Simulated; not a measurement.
# C6H17Cl2HfNSi at 11 levels of theory: results, times and hardware

C6H17Cl2HfNSi has 28 atoms, and is taken here as neutral and with spin multiplicity 1. A run at the CCSD(T)/def2-TZVPP level (637 basis functions) finished in 2.0 min, on one NVIDIA H100 GPU and 11 threads of an AMD EPYC 7R13 (Zen 3). Every run below took under five minutes.

Neighbour distances include: Hf–Cl 2.36 Å, Hf–Si 3.50 Å, Hf–N 2.00 Å, Hf–C 2.19 to 3.12 Å. Single points, run with an electronic-structure code. Settings: core potential. Hardware for each run: one NVIDIA H100 GPU and 11 threads of an AMD EPYC 7R13 (Zen 3).

| Method | Basis | Energy (hartree) | Correlation energy (hartree) | HOMO–LUMO gap (eV) | Dipole (D) | Wall time | Notes |
| --- | --- | --- | --- | --- | --- | --- | --- |
| LDA | def2-TZVPP (637 functions) | −1544.97608 | – | 3.71 | – | 2.5 s |  |
| BLYP-D4 | def2-TZVPP (637 functions) | −1551.79864 | – | 3.85 | – | 3.4 s |  |
| B97M-V | def2-TZVPP (637 functions) | −1551.65444 | – | 4.39 | – | 4.0 s |  |
| r²SCAN-D4 | def2-TZVPP (637 functions) | −1551.71848 | – | 4.28 | 2.94 | 3.4 s | also forces |
| BHLYP-D4 | def2-TZVPP (637 functions) | −1551.69336 | – | 8.20 | – | 2.7 s |  |
| HSE06-D4 | def2-TZVPP (637 functions) | −1551.13167 | – | 5.20 | – | 3.4 s |  |
| PBE0-D4 | def2-TZVPP (637 functions) | −1551.17464 | – | 5.97 | – | 2.7 s |  |
| B2PLYP | def2-TZVPP (637 functions) | −1551.18667 | – | – | – | 4.8 s | 22 frozen orbitals |
| MP2 | def2-QZVPP (1200 functions) | −1549.70644 | −2.28717 | – | – | 8.0 s | 22 frozen orbitals |
| RPA@PBE | def2-TZVPP (637 functions) | −1550.70211 | −3.46603 | – | – | 6.5 s | 22 frozen orbitals |
| CCSD(T) | def2-TZVPP (637 functions) | −1549.68394 | −2.31312 | – | – | 2.0 min | 22 frozen orbitals |

No ratio to LDA/def2-TZVPP is drawn for the higher levels, because of different settings or a GPU on a shared host.

The CCSD(T)/def2-TZVPP run was launched with `dft run in.yaml --threads 11 --pin off --events-out ev --progress --plain --max-ram 174080MiB --backend cuda --devices 0, --max-vram 75GiB`.

Times are wall-clock times, each measured once on a host shared with other jobs, which makes it rough. The program was a development build of December 2026, and later builds may differ in speed. Unless noted, its times include a search for a lower state from other starts. Results belong to these settings; their convergence is not shown here.
